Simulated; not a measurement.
# The cost of calculations on C3H5N

C3H5N (SMILES CN1C=C1) has 9 atoms, and is taken here as neutral and with spin multiplicity 3, which need not be its ground state. A run at the BHLYP-D3(BJ)-ATM/def2-mTZVPP level (106 basis functions) finished in 1.6 s, on 2 threads of an Arm Neoverse V2. Every run below took under ten seconds.

Neighbour distances: C–N 1.46 to 1.49 Å, C–C 1.27 Å, C–H 1.07 to 1.10 Å. Single point with forces, run with an electronic-structure code. Settings: def2-mTZVPP (106 functions); unrestricted. BHLYP-D3(BJ)-ATM took 1.6 s on 2 threads of an Arm Neoverse V2. Result: energy −171.77265 hartree, dipole 1.28 D.

Another geometry was used too. Neighbour distances: C–N 1.35 to 1.54 Å, C–C 1.21 Å, C–H 0.92 to 1.11 Å. The geometry need not be a minimum. Single point with forces, computed with an electronic-structure code. Settings: def2-mTZVP (91 functions); unrestricted. PBEsol-D3(BJ) took 2.1 s on 2 threads of an Arm Neoverse V2. Result: energy −170.85879 hartree, dipole 1.40 D.

The BHLYP-D3(BJ)-ATM/def2-mTZVPP run was launched with `dft run in.yaml --threads 2 --pin off --events-out ev --progress --plain --max-ram 4352MiB`.

Each time is the wall time of a single run on a shared host, where other jobs can slow it. The times of the program are those of a development build of December 2026. Unless noted, its times include a search for a lower state from other starts. Results belong to these settings; their convergence is not shown here.
